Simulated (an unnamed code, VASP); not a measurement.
# RhI3 at 2 levels of theory: results, times and hardware

The system is a crystal of composition RhI3. A relaxation of cell and atoms at the r²SCAN+rVV10 level (8 atoms, 4×4×4 k mesh) took 90 s in the unnamed code, on 4 threads of an Intel Xeon Platinum 8259CL (Cascade Lake).

Starting cell: 8 atoms, space group R-3c, edges of 7.192 Å, angles of 54.4°, 28.56 Å³ per atom. Relaxation of cell and atoms, run with the unnamed code. Settings: plane waves to 500 eV with PAW; a 4×4×4 k mesh; no spin polarisation. r²SCAN+rVV10 took 90 s on 4 threads of an Intel Xeon Platinum 8259CL (Cascade Lake). Result: relaxed volume 29.73 Å³/atom, gap 0.13 eV.

The cell is the same as at the start above. Single point with forces and stress, computed with VASP 6.6.1. Settings: plane waves to 500 eV with PAW (I, Rh_pv); a 4×4×4 k mesh; no spin polarisation; PBEsol. Result: no gap, pressure 0.0 GPa, largest force 0.006 eV/Å.

A busy host probably lengthened the run of PBEsol.

The r²SCAN+rVV10 run was launched with `dft run input.yaml --threads 4 --pin off --max-ram 4608MiB --backend cpu --events-out ev --progress --plain --runs-dir out`.

Each time is the wall time of a single run on a host shared with other jobs, which makes it rough. The times of the unnamed code are those of a development build of December 2026. Gaps are read on the k mesh, which can miss the band edges. The results hold for the settings shown, and need not be converged.
